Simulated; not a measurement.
# Timings for As5: PBE, MP2 and more

As5 has 5 atoms, and is taken here as neutral and with spin multiplicity 4, which need not be its ground state. A run at the MP2/def2-TZVP level (240 basis functions) took 15 s, on 4 threads of an Intel Xeon 6975P-C (Granite Rapids), building on an earlier run. Every run below took under a minute.

Neighbour distances: As–As 2.37 to 2.50 Å. Single points, run with an electronic-structure code. Settings: def2-TZVP (240 functions); unrestricted; no search from other starts; started from an earlier run. Each one ran with 4 threads of an Intel Xeon 6975P-C (Granite Rapids).
- PBE-D4: 3.5 s; energy −11177.79250 hartree
- revPBE-D4: 3.4 s; energy −11178.58577 hartree
- r²SCAN-D4: 8.0 s; energy −11179.40176 hartree
- PBE0-D4: 9.0 s; energy −11178.09807 hartree
- MP2 (45 frozen orbitals): 15 s; energy −11172.31032 hartree, correlation energy −1.24254 hartree

No ratio to PBE-D4 is drawn for r²SCAN-D4, PBE0-D4 or MP2, because of a start from an earlier run.

The MP2 run was launched with `dft run in.yaml --threads 4 --pin off --events-out ev --progress --plain --max-ram 4787MiB`.

Each time is the wall time of a single run on a shared host, where other jobs can slow it. The program was a development build of December 2026, and later builds may differ in speed. Results belong to these settings; their convergence is not shown here.
